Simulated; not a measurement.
# What PBE and r²SCAN cost for TaRh3

The system is a crystal of composition TaRh3. A run at the r²SCAN level (4 atoms, 10×10×10 k mesh) needed 17 s, on 1 thread of an Arm Neoverse V1. Every run below took under a minute.

Cell: 4 atoms, space group Pm-3m, edges of 3.892 Å, angles of 90°, 14.74 Å³ per atom. Single points with forces and stress, computed with an electronic-structure code. Settings: no spin polarisation. Each one ran with 1 thread of an Arm Neoverse V1.

| Method | Basis | k mesh | Gap (eV) | Pressure (GPa) | Wall time |
| --- | --- | --- | --- | --- | --- |
| PBE | PAW, 420 eV | 4×4×4 | none | −0.2 | 1.4 s |
| r²SCAN | PAW, 500 eV | 10×10×10 | none | −5.8 | 17 s |

No ratio is drawn from the two times, since the runs differ in settings.

The r²SCAN run was launched with `dft run input.yaml --threads 1 --pin off --max-ram 2560MiB --backend cpu --events-out ev --progress --plain --runs-dir out`.

Each time is the wall time of a single run on a shared host, where other jobs can slow it. The program was a development build of December 2026, and later builds may differ in speed. Results belong to these settings; their convergence is not shown here.
